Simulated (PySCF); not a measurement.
# C4H8O2S: results and run times by method

C4H8O2S (SMILES O=S1CCCOC1) has 15 atoms, and is taken here as neutral and with spin multiplicity 1. An NMR calculation at the PBE0/pcSseg-1 level (166 basis functions) took 32 s in PySCF, on 1 thread of an Arm Neoverse N1.

Neighbour distances include: S–O 1.46 Å, C–S 1.86 to 1.88 Å, C–O 1.39 to 1.41 Å, C–C 1.52 to 1.53 Å. NMR calculations, run with PySCF 2.14.0 (with in-house routines). Settings: pcSseg-1 (166 functions); density fitting. Hardware for each run: 1 thread of an Arm Neoverse N1.
- OPBE: 46 s; mean C shielding 124.6 ppm, mean H shielding 28.40 ppm, HOMO–LUMO gap 4.98 eV
- PBE0: 32 s; mean C shielding 122.4 ppm, mean H shielding 28.48 ppm, HOMO–LUMO gap 7.17 eV

At the same numerical settings on the same kind of machine, PBE0 took about 0.68 times as long as OPBE. A ratio under one can come from fewer iterations or a quieter host.

Each time is the wall time of a single run on a shared host, where other jobs can slow it. Results belong to these settings; their convergence is not shown here.
